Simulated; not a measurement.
# C2H9FGaP: results and run times by method

C2H9FGaP (SMILES [CH3][Ga-]([CH3])([F])[PH3+]) has 14 atoms, and is taken here as neutral and with spin multiplicity 1. A run at the CCSD(T)/def2-SVP level (137 basis functions) took 16 s, on 4 threads of an Intel Xeon Platinum 8259CL (Cascade Lake). Every run below took under a minute.

Neighbour distances include: Ga–P 2.65 Å, Ga–F 1.80 Å, Ga–C 1.97 Å, P–H 1.41 Å. Single points, run with an electronic-structure code. Each one ran with 4 threads of an Intel Xeon Platinum 8259CL (Cascade Lake).

| Method | Basis | Energy (hartree) | Correlation energy (hartree) | HOMO–LUMO gap (eV) | Dipole (D) | Wall time | Notes |
| --- | --- | --- | --- | --- | --- | --- | --- |
| LDA | def2-TZVPP (309 functions) | −2442.08876 | – | 5.06 | – | 2.1 s |  |
| revPBE-D4 | def2-TZVPP (309 functions) | −2447.57867 | – | 5.03 | – | 3.0 s |  |
| B97M-V | def2-TZVPP (309 functions) | −2447.32515 | – | 5.47 | – | 12 s |  |
| r²SCAN-D4 | def2-TZVPP (309 functions) | −2447.69189 | – | 5.56 | 4.11 | 6.5 s | also forces |
| HSE06-D4 | def2-TZVPP (309 functions) | −2447.22643 | – | 6.42 | – | 6.0 s |  |
| PBE0-D4 | def2-TZVPP (309 functions) | −2447.24441 | – | 7.20 | – | 5.5 s |  |
| r²SCANh-D4 | def2-TZVPP (309 functions) | −2447.67129 | – | 6.36 | – | 8.0 s |  |
| B2PLYP | def2-TZVPP (309 functions) | −2447.19481 | – | – | – | 9.0 s | 17 frozen orbitals |
| MP2 | def2-TZVPP (309 functions) | −2445.56085 | −1.02008 | – | – | 7.5 s | 17 frozen orbitals |
| RPA@PBE | def2-TZVPP (309 functions) | −2446.14115 | −1.68086 | – | – | 8.0 s | 17 frozen orbitals |
| CCSD(T) | def2-SVP (137 functions) | −2444.86492 | −0.90763 | – | – | 16 s | 17 frozen orbitals |

On like hardware and at like settings, B2PLYP/def2-TZVPP took about 4.3 times as long as LDA/def2-TZVPP, MP2/def2-TZVPP about 3.6 times and RPA@PBE/def2-TZVPP about 3.8 times. No ratio to LDA/def2-TZVPP is drawn for r²SCAN-D4/def2-TZVPP or CCSD(T)/def2-SVP, since the runs differ in settings.

The CCSD(T)/def2-SVP run was launched with `dft run in.yaml --threads 4 --pin off --events-out ev --progress --plain --max-ram 11315MiB`.

Each time is the wall time of a single run on a host shared with other jobs, which makes it rough. The program was a development build of December 2026, and later builds may differ in speed. Unless noted, its times include a search for a lower state from other starts. Results belong to these settings; their convergence is not shown here.
